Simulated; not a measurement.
# What PBEsol and r²SCAN cost for Zr3Nb

The system is a crystal of composition Zr3Nb. A relaxation of cell and atoms at the r²SCAN level (4 atoms, 10×10×10 k mesh) needed 85 s, on 1 thread of an Arm Neoverse V1. Every run below took under five minutes.

Starting cell: 4 atoms, space group Pm-3m, edges of 4.447 Å, angles of 90°, 21.98 Å³ per atom. Relaxation of cell and atoms, run with an electronic-structure code. Settings: plane waves to 500 eV with PAW; a 10×10×10 k mesh; no spin polarisation. r²SCAN took 85 s on 1 thread of an Arm Neoverse V1. Result: relaxed volume 21.94 Å³/atom, no gap.

Starting cell: 4 atoms, space group Pm-3m, edges of 4.228 Å, angles of 90°, 18.90 Å³ per atom. Relaxation of cell and atoms, run with an electronic-structure code. Settings: plane waves to 420 eV with PAW; a 6×6×6 k mesh; no spin polarisation. PBEsol took 12 s on 1 thread of an Intel Xeon Platinum 8259CL (Cascade Lake). Result: relaxed volume 21.11 Å³/atom, no gap.

The r²SCAN run was launched with `dft run input.yaml --threads 1 --pin off --max-ram 2560MiB --backend cpu --events-out ev --progress --plain --runs-dir out`.

Each time is the wall time of a single run on a shared host, where other jobs can slow it. The times of the program are those of a development build of December 2026. Results belong to these settings; their convergence is not shown here.
